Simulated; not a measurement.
# How long does CCSD(T) take for C5H6F2S?

C5H6F2S (SMILES C=C1SCCC1(F)F) has 14 atoms, and is taken here as neutral and with spin multiplicity 1. A run at the CCSD(T)/def2-SVP level (146 basis functions) finished in 38 s, on 4 threads of an Arm Neoverse V2. Every run below took under a minute.

Neighbour distances: C–S 1.76 to 1.85 Å, C–F 1.36 to 1.37 Å, C–C 1.34 to 1.52 Å, C–H 1.09 to 1.10 Å. Single points, computed with an electronic-structure code. Each run used 4 threads of an Arm Neoverse V2.

| Method | Basis | Energy (hartree) | Correlation energy (hartree) | Wall time | Notes |
| --- | --- | --- | --- | --- | --- |
| MP2 | def2-TZVPP (343 functions) | −790.87753 | −1.48252 | 11 s | 12 frozen orbitals |
| CCSD(T) | def2-SVP (146 functions) | −790.05627 | −1.26415 | 38 s | 12 frozen orbitals |

No cost ratio is given, since the runs differ in settings.

Another geometry was used too. Neighbour distances: C–S 1.76 to 1.83 Å, C–F 1.36 to 1.37 Å, C–C 1.33 to 1.52 Å, C–H 1.07 to 1.09 Å. Single point, computed with an electronic-structure code. Settings: def2-SVP (146 functions); no search from other starts. r²SCAN-D4 took 2.2 s on 4 threads of an Arm Neoverse V2. Result: energy −791.36277 hartree.

The CCSD(T)/def2-SVP run was launched with `dft run input.yaml --threads 4 --pin off --max-ram 7830MiB --events-out events.jsonl --progress --plain --runs-dir runs`.

Each time is the wall time of a single run on a host shared with other jobs, which makes it rough. The times of the program are those of a development build of December 2026. Unless noted, its times include a search for a lower state from other starts. Results belong to these settings; their convergence is not shown here.
